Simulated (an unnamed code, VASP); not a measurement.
How long does HSE06 take for GeSe2?

The system is a slab of composition GeSe2. A run at the HSE06 level (3 atoms, 6×6×1 k mesh) took 68 s in the unnamed code, on 4 threads of an Arm Neoverse V2.

Cell: 3 atoms, edges of 3.524, 3.524 and 30.040 Å, angles of 90°, 90° and 120°. Single points with forces and stress, run with the unnamed code. Settings: no spin polarisation.

Method  Basis        k mesh   Gap (eV)  Largest force (eV/Å)  Wall time  Hardware                                            Notes
PBE     PAW, 420 eV  12×12×1  none      0.284                 8.5 s      2 threads, AMD EPYC 7R13 (Zen 3)                    also bands on a path
PBEsol  PAW, 420 eV  6×6×1    none      0.013                 1.7 s      4 threads, Arm Neoverse V2
r²SCAN  PAW, 500 eV  12×12×1  none      0.003                 17 s       2 threads, AMD EPYC 7R13 (Zen 3)                    also bands on a path and fields on a grid
HSE06   PAW, 420 eV  6×6×1    none      0.455                 68 s       4 threads, Arm Neoverse V2
HSE06   PAW, 420 eV  6×6×1    none      0.455                 21 s       1 × NVIDIA H100 + 2 threads, AMD EPYC 7R13 (Zen 3)

On like hardware and at like settings, HSE06 (CPU) took about 40 times as long as PBEsol. No ratio to PBEsol is drawn for r²SCAN or HSE06 (GPU), since the runs differ in hardware or settings.

The cell is the same as above. Single points with forces and stress, computed with VASP 6.6.1. Settings: a 6×6×1 k mesh; no spin polarisation. Each run used 1 MPI rank on an AMD EPYC (Zen 5).

Method  Basis                   Gap (eV)  Largest force (eV/Å)
PBE     PAW (Ge_d, Se), 410 eV  none      0.253
r²SCAN  PAW (Ge_d, Se), 450 eV  none      0.263
HSE06   PAW (Ge_d, Se), 410 eV  none      0.469

Another structure of this composition, at the start: 3 atoms, edges of 3.628, 3.628 and 29.607 Å, angles of 90°, 90° and 120°. Relaxations of the atoms and part of the cell, computed with the unnamed code. Settings: a 12×12×1 k mesh; no spin polarisation. Each run used one NVIDIA H100 GPU and 2 threads of an AMD EPYC 7R13 (Zen 3).

Method  Basis        Gap (eV)  Wall time  Notes
LDA     PAW, 420 eV  none      11 s       also fields on a grid
r²SCAN  PAW, 500 eV  0.24      31 s

No ratio is drawn from the two times, since the runs differ in settings.

Another structure of this composition, at the start: 3 atoms, edges of 3.605, 3.605 and 29.607 Å, angles of 90°, 90° and 120°. Relaxation of the atoms and part of the cell, computed with the unnamed code. Settings: plane waves to 420 eV with PAW; a 6×6×1 k mesh; no spin polarisation. HSE06 took 1.7 min on one NVIDIA H100 GPU and 2 threads of an AMD EPYC 7R13 (Zen 3). Result: gap 0.60 eV.

The HSE06 (unnamed code, single point, CPU) run was launched with:
    dft run input.yaml --threads 4 --pin off --max-ram 4608MiB --backend cpu --events-out ev --progress --plain --runs-dir out

Each time is the wall time of a single run on a shared host, where other jobs can slow it. Other jobs may have used the GPU too. The times of the unnamed code are those of a development build of December 2026. Gaps lie between the cell's highest filled and lowest empty level on the k mesh. The results hold for the settings shown, and need not be converged.
